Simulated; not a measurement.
# How long does r²SCAN take for HfSi2O6?

The system is a crystal of composition HfSi2O6. A run at the r²SCAN level (9 atoms, 6×6×4 k mesh) needed 2.3 min, on 4 threads of an Arm Neoverse V1.

Cell: 9 atoms, space group C2, edges of 5.552, 5.552 and 5.881 Å, angles of 91.6°, 91.6° and 53.6°, 16.21 Å³ per atom. Single points with forces, stress, bands on a path, DOS, Bader charges and populations, computed with an electronic-structure code. Settings: a 6×6×4 k mesh; no spin polarisation. Each one ran with 4 threads of an Arm Neoverse V1.

| Method | Basis | Gap (eV) | Pressure (GPa) | Largest force (eV/Å) | Wall time | Notes |
| --- | --- | --- | --- | --- | --- | --- |
| PBE | PAW, 420 eV | 5.03 | 0.0 | 0.001 | 1.7 min | also fields on a grid |
| PBEsol | PAW, 420 eV | 4.95 | −2.7 | 0.214 | 97 s | also fields on a grid |
| r²SCAN | PAW, 500 eV | 5.58 | −4.0 | 0.305 | 2.3 min |  |

No ratio to PBE is drawn for r²SCAN, since the runs differ in settings.

The r²SCAN run was launched with `dft run input.yaml --threads 4 --pin off --max-ram 8192MiB --backend cpu --events-out ev --progress --plain --runs-dir out`.

Times are wall-clock times, each measured once on a host shared with other jobs, which makes it rough. The program was a development build of December 2026, and later builds may differ in speed. Gaps are read on the k mesh, which can miss the band edges. The results hold for the settings shown, and need not be converged.
